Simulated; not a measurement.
What PBE and CCSD(T) cost for C2H5BF2

C2H5BF2 has 10 atoms, and is taken here as neutral and with spin multiplicity 1. A run at the CCSD(T)/def2-TZVPP level (225 basis functions) took 74 s, on 4 threads of an Intel Xeon at 2.7 GHz.

Neighbour distances: B–F 1.32 Å, C–C 1.32 Å, C–H 1.08 Å, B–H 1.19 Å. No bond of normal length joins BHF2 and C2H4, which come within 3.08 Å. The geometry need not be a minimum. Single points, run with an electronic-structure code. Hardware for each run: 4 threads of an Intel Xeon at 2.7 GHz.

Method     Basis                       Energy (hartree)  Correlation energy (hartree)  HOMO–LUMO gap (eV)  Wall time  Notes
LDA        def2-TZVPP (225 functions)  −301.64939        –                             –                   0.96 s
PBE-D4     def2-TZVPP (225 functions)  −303.62355        –                             –                   1.5 s
B97M-V     def2-TZVPP (225 functions)  −303.90784        –                             –                   4.3 s
r²SCAN-D4  def2-TZVPP (225 functions)  −303.81716        –                             –                   2.4 s
HF         STO-3G (30 functions)       −298.20881        –                             –                   0.15 s
B3LYP-D4   def2-TZVPP (225 functions)  −303.99117        –                             –                   1.9 s
PBE0-D4    def2-TZVPP (225 functions)  −303.64117        –                             7.87                2.1 s
ωB97M-V    def2-TZVPP (225 functions)  −303.86219        –                             –                   4.2 s
PBE-QIDH   def2-TZVPP (225 functions)  −303.60102        –                             –                   4.0 s      5 frozen orbitals
MP2        def2-QZVPP (435 functions)  −303.45637        −1.00984                      –                   15 s       5 frozen orbitals
RPA@PBE    def2-TZVPP (225 functions)  −303.86593        −1.48700                      –                   4.7 s      5 frozen orbitals
CCSD(T)    def2-TZVPP (225 functions)  −303.42999        −0.99741                      –                   74 s       5 frozen orbitals

On like hardware and at like settings, PBE-QIDH/def2-TZVPP took about 2.6 times as long as PBE-D4/def2-TZVPP, RPA@PBE/def2-TZVPP about 3.1 times and CCSD(T)/def2-TZVPP about 49 times. No ratio to PBE-D4/def2-TZVPP is drawn for MP2/def2-QZVPP, since the runs differ in settings.

The CCSD(T)/def2-TZVPP run was launched with:
    dft run in.yaml --threads 4 --pin off --events-out ev --progress --plain --max-ram 9574MiB

Each time is the wall time of a single run on a shared host, where other jobs can slow it. The times of the program are those of a development build of December 2026. Unless noted, its times include a search for a lower state from other starts. Results belong to these settings; their convergence is not shown here.
